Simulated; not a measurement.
# CdGa15N16 at 3 levels of theory: results, times and hardware

The system is a supercell of composition CdGa15N16 with a charge of −1 per cell. A run at the HSE06 level (32 atoms, 1×1×1 shifted k mesh) finished in 17 s, on 8 threads of an Intel Xeon 6975P-C (Granite Rapids), building on an earlier run.

Cell: 32 atoms, edges of 6.437, 6.437 and 10.487 Å, angles of 90°, 90° and 120°, 11.76 Å³ per atom. Single points with forces, computed with an electronic-structure code. Settings: a 1×1×1 shifted k mesh; no spin polarisation. Hardware for each run: 8 threads of an Intel Xeon 6975P-C (Granite Rapids).
- PBE (plane waves to 550 eV with PAW (an earlier set)): 2.0 s; gap 3.72 eV, largest force 0.009 eV/Å
- r²SCAN (plane waves to 500 eV with PAW (an earlier set)): 2.8 s; gap 4.17 eV, largest force 0.135 eV/Å
- HSE06 (plane waves to 420 eV with PAW (an earlier set); started from an earlier run; also populations and analysis of states): 17 s; gap 5.24 eV, largest force 0.118 eV/Å

No ratio to PBE is drawn for r²SCAN or HSE06, since the runs differ in settings. At one k point in this cell, the results of HSE06 may be off.

The HSE06 run was launched with `dft run input.yaml --threads 8 --pin off --max-ram 18841MiB --backend cpu --events-out ev --progress --plain --runs-dir out`.

Each time is the wall time of a single run on a host shared with other jobs, which makes it rough. The program was a development build of December 2026, and later builds may differ in speed. Gaps lie between the cell's highest filled and lowest empty level on the k mesh. The 1×1×1 mesh is coarse, and a denser one would cost more. The results hold for the settings shown, and need not be converged.
